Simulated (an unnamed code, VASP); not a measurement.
# W17SiSe35 at 3 levels of theory: results, times and hardware

The system is a supercell of composition W17SiSe35 with a charge of +2 per cell. A run at the PBE0 level (53 atoms, 1×1×1 k mesh) needed 14 min in VASP, on one NVIDIA H100 GPU and 4 MPI ranks on an AMD EPYC 7R13 (Zen 3).

Cell: 53 atoms, edges of 9.750, 9.750 and 12.826 Å, angles of 90°, 90° and 120°, 19.92 Å³ per atom. Single points with forces and stress, run with VASP 6.6.1. Settings: plane waves to 400 eV with PAW (Se, Si, W_sv); a 1×1×1 k mesh; no spin polarisation.

| Method | Largest force (eV/Å) | Wall time | Hardware | Notes |
| --- | --- | --- | --- | --- |
| PBE | 0.063 | 7.9 min | 1 MPI rank, Intel Xeon |  |
| PBE0 | 0.584 | 14 min | 1 × NVIDIA H100 + 4 MPI ranks, AMD EPYC 7R13 (Zen 3) | PRECFOCK = Fast |

No cost ratio is given, since the runs differ in hardware and settings. The time of PBE0 includes a first step with PBE, which took 2.9 min. A busy host probably lengthened the run of PBE0.

Cell: 53 atoms, edges of 9.750, 9.750 and 12.826 Å, angles of 90°, 90° and 120°, 19.92 Å³ per atom. Its atoms' positions may differ from those above. Single points with forces, computed with the unnamed code. Settings: no spin polarisation. Each run used one NVIDIA H100 GPU and 2 threads of an AMD EPYC 7R13 (Zen 3).

| Method | Basis | k mesh | Gap (eV) | Largest force (eV/Å) |
| --- | --- | --- | --- | --- |
| PBE | PAW (an earlier set), 420 eV | 2×2×2 shifted | 0.09 | 0.395 |
| r²SCAN | PAW (an earlier set), 500 eV | 1×1×1 shifted | 0.30 | 0.431 |

Each step of the PBE0 run was launched with `mpirun -np 4 vasp_gam > vasp.out`.

Times are wall-clock times, each measured once on a shared host, where other jobs can slow it. Other jobs may have used the GPU too. The unnamed code was a development build of December 2026. Gaps lie between the cell's highest filled and lowest empty level on the k mesh. The 1×1×1 mesh is coarse, and a denser one would cost more. The results hold for the settings shown, and need not be converged.
